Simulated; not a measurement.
# GeSiH3Br at 2 levels of theory: results, times and hardware

GeSiH3Br (SMILES [SiH][GeH2][Br]) has 6 atoms, and is taken here as neutral and with spin multiplicity 1. A run at the r²SCAN-D4/def2-SVP level (97 basis functions) finished in 1.7 s, on 2 threads of an Intel Xeon Platinum 8259CL (Cascade Lake).

Neighbour distances: Ge–Br 2.35 Å, Ge–Si 2.39 Å, Ge–H 1.55 Å, Si–H 1.50 Å. Single points, computed with an electronic-structure code. Each run used 2 threads of an Intel Xeon Platinum 8259CL (Cascade Lake).

| Method | Basis | Energy (hartree) | HOMO–LUMO gap (eV) | Wall time | Notes |
| --- | --- | --- | --- | --- | --- |
| r²SCAN-D4 | def2-SVP (97 functions) | −4941.71960 | 2.24 | 1.7 s | no search from other starts |
| HF | STO-3G (48 functions) | −4883.75073 | – | 0.44 s |  |

No cost ratio is given, since the runs differ in settings.

The r²SCAN-D4/def2-SVP run was launched with `dft run input.yaml --threads 2 --pin off --max-ram 4350MiB --events-out events.jsonl --progress --plain --runs-dir runs`.

Times are wall-clock times, each measured once on a host shared with other jobs, which makes it rough. The times of the program are those of a development build of December 2026. Unless noted, its times include a search for a lower state from other starts. Results belong to these settings; their convergence is not shown here.
